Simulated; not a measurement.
CHClSi at 11 levels of theory: results, times and hardware

CHClSi has 4 atoms, and is taken here with a charge of +1 and with spin multiplicity 2. A run at the CCSDT(Q)/cc-pVDZ level (55 basis functions) took 32 s, on one NVIDIA H100 GPU and 2 threads of an AMD EPYC 7R13 (Zen 3). Every run below took under a minute.

Neighbour distances: Si–Cl 2.04 Å, Si–C 1.81 Å, Si–H 1.49 Å. Single points, run with an electronic-structure code. Settings: cc-pVDZ (55 functions).

Method    Energy (hartree)  Correlation energy (hartree)  Wall time  Hardware                                            Notes
PBE       −787.50546        –                             10 s       1 thread, AMD EPYC 7R13 (Zen 3)                     unrestricted
revPBE    −787.74714        –                             11 s       1 thread, AMD EPYC 7R13 (Zen 3)                     unrestricted
r²SCAN    −787.81611        –                             17 s       1 thread, AMD EPYC 7R13 (Zen 3)                     unrestricted
HF        −786.45106        –                             3.5 s      1 thread, AMD EPYC 7R13 (Zen 3)                     unrestricted
B3LYP     −787.92716        –                             9.0 s      1 thread, AMD EPYC 7R13 (Zen 3)                     unrestricted
PBE0      −787.57177        –                             9.5 s      1 thread, AMD EPYC 7R13 (Zen 3)                     unrestricted
ωB97M-V   −787.83607        –                             17 s       1 thread, AMD EPYC 7R13 (Zen 3)                     unrestricted
B2PLYP    −787.58218        –                             6.5 s      1 thread, AMD EPYC 7R13 (Zen 3)                     11 frozen orbitals; unrestricted
RPA@PBE   −786.92759        −0.51725                      16 s       1 thread, AMD EPYC 7R13 (Zen 3)                     11 frozen orbitals; unrestricted
CCSD(T)   −786.77447        −0.32340                      29 s       1 thread, AMD EPYC 7R13 (Zen 3)                     11 frozen orbitals; unrestricted
CCSDT(Q)  −786.77424        −0.34346                      32 s       1 × NVIDIA H100 + 2 threads, AMD EPYC 7R13 (Zen 3)  11 frozen orbitals; restricted open-shell

No ratio to PBE is drawn for the higher levels, because of different hardware or settings or searches for a lower state. ⟨S²⟩ of the unrestricted determinant reaches 1.46, against 0.75 for a pure spin state.

The CCSDT(Q) run was launched with:
    dft run in.yaml --threads 2 --pin off --events-out ev --progress --plain --max-ram 24576MiB --backend cuda --devices 0, --max-vram 18GiB

Times are wall-clock times, each measured once on a shared host, where other jobs can slow it. Other jobs may have used the GPU too. The times of the program are those of a development build of December 2026. Unless noted, its times include a search for a lower state from other starts. Results belong to these settings; their convergence is not shown here.
